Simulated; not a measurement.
# Timings for VBiO4: PBE, CCSD(T) and more

VBiO4 has 6 atoms, and is taken here as neutral and with spin multiplicity 1. A run at the CCSD(T)/def2-SVP level (113 basis functions) needed 20 s, on 4 threads of an Arm Neoverse V1, building on an earlier run. Every run below took under a minute.

Neighbour distances: V–Bi 2.55 Å, Bi–O 2.18 Å, V–O 1.58 to 1.80 Å. Single points, computed with an electronic-structure code. Settings: no search from other starts; core potential; started from an earlier run. Hardware for each run: 4 threads of an Arm Neoverse V1.

| Method | Basis | Energy (hartree) | Correlation energy (hartree) | HOMO–LUMO gap (eV) | Dipole (D) | Wall time | Notes |
| --- | --- | --- | --- | --- | --- | --- | --- |
| PBE-D4 | def2-TZVP (219 functions) | −1459.37025 | – | 2.31 | 7.45 | 3.3 s | also forces |
| r²SCAN-D4 | def2-TZVP (219 functions) | −1459.76968 | – | 2.72 | – | 6.0 s |  |
| HF | def2-TZVP (219 functions) | −1455.94823 | – | 11.68 | – | 3.1 s |  |
| BHLYP-D4 | def2-TZVP (219 functions) | −1459.41593 | – | 6.87 | – | 5.0 s |  |
| PBE0-D4 | def2-TZVP (219 functions) | −1459.26250 | – | 4.58 | – | 5.5 s |  |
| MP2 | def2-TZVP (219 functions) | −1457.95580 | −2.00755 | – | – | 4.7 s | 13 frozen orbitals |
| RPA@PBE | def2-TZVP (219 functions) | −1458.50280 | −2.71695 | – | – | 7.0 s | 13 frozen orbitals |
| CCSD(T) | def2-SVP (113 functions) | −1456.77761 | −1.38082 | – | – | 20 s | 13 frozen orbitals |

No ratio to PBE-D4/def2-TZVP is drawn for the higher levels, since the runs differ in settings.

The CCSD(T)/def2-SVP run was launched with `dft run in.yaml --threads 4 --pin off --events-out ev --progress --plain --max-ram 4787MiB`.

Each time is the wall time of a single run on a host shared with other jobs, which makes it rough. The program was a development build of December 2026, and later builds may differ in speed. Results belong to these settings; their convergence is not shown here.
